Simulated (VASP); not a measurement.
The cost of calculations on ReTc

The system is a crystal of composition ReTc. A relaxation of cell and atoms at the r²SCAN level (4 atoms, 5×5×5 k mesh) took 11 min in VASP, with 1 MPI rank on an AMD EPYC 9755.

Starting cell: 4 atoms, space group P4/mmm, edges of 3.870 Å, angles of 90°, 14.49 Å³ per atom. Relaxation of cell and atoms, run with VASP 6.6.1. Settings: plane waves to 600 eV with PAW (Re, Tc_pv); a 5×5×5 k mesh; no spin polarisation. r²SCAN took 11 min with 1 MPI rank on an AMD EPYC 9755. Result: relaxed volume 14.57 Å³/atom, no gap.

The time of r²SCAN includes a first step with PBE, which took 47 s. A busy host probably lengthened the run of r²SCAN.

Another cell: 8 atoms, space group Imma, edges of 5.455, 5.455 and 5.454 Å, angles of 60°, 14.34 Å³ per atom. Single point with forces, stress and fields on a grid, run with VASP 6.6.1. Settings: plane waves to 520 eV with PAW (Re, Tc_pv); a 4×4×4 k mesh; no spin polarisation. PBEsol took 2.1 min with 1 MPI rank on an Intel Xeon 6975P-C (Granite Rapids). Result: no gap, pressure −0.2 GPa.

Each step of the r²SCAN run was launched with:
    mpirun -np 1 vasp_std > vasp.out

Each time is the wall time of a single run on a shared host, where other jobs can slow it. The results hold for the settings shown, and need not be converged.
